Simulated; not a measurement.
Timings for C2H2: PBE, CCSD(T) and more

C2H2 has 4 atoms, and is taken here as neutral and with spin multiplicity 5, which need not be its ground state. A run at the CCSD(T)/def2-TZVPP level (90 basis functions) needed 1.9 s, on 4 threads of an Arm Neoverse V1, building on an earlier run.

Neighbour distances: C–C 1.55 Å, C–H 1.10 Å. Single points, run with an electronic-structure code. Settings: unrestricted; started from an earlier run. Hardware for each run: 4 threads of an Arm Neoverse V1.

Method     Basis                      Energy (hartree)  Correlation energy (hartree)  Wall time  Notes
PBE-D4     def2-TZVP (74 functions)   −77.00062         –                             0.40 s     no search from other starts
revPBE-D4  def2-TZVP (74 functions)   −77.09883         –                             0.40 s     no search from other starts
B97M-V     def2-TZVP (74 functions)   −77.10798         –                             1.4 s      no search from other starts
r²SCAN-D4  def2-TZVP (74 functions)   −77.07549         –                             0.90 s     no search from other starts
BHLYP-D4   def2-TZVP (74 functions)   −77.07328         –                             0.40 s     no search from other starts
HSE06-D4   def2-TZVP (74 functions)   −77.01302         –                             0.50 s     no search from other starts
PBE0-D4    def2-TZVP (74 functions)   −77.01805         –                             0.50 s
B2PLYP     def2-TZVP (74 functions)   −77.03410         –                             0.45 s     2 frozen orbitals; no search from other starts
MP2        def2-TZVP (74 functions)   −76.89459         −0.19910                      0.20 s     2 frozen orbitals; no search from other starts
RPA@PBE    def2-TZVP (74 functions)   −77.07895         −0.39855                      0.45 s     2 frozen orbitals; no search from other starts
CCSD(T)    def2-TZVPP (90 functions)  −76.93848         −0.24225                      1.9 s      2 frozen orbitals; no search from other starts

No ratio to PBE-D4/def2-TZVP is drawn for the higher levels, because of different settings or a start from an earlier run.

The CCSD(T)/def2-TZVPP run was launched with:
    dft run in.yaml --threads 4 --pin off --events-out ev --progress --plain --max-ram 3916MiB

Each time is the wall time of a single run on a host shared with other jobs, which makes it rough. The times of the program are those of a development build of December 2026. Unless noted, its times include a search for a lower state from other starts. The results hold for the settings shown, and need not be converged.
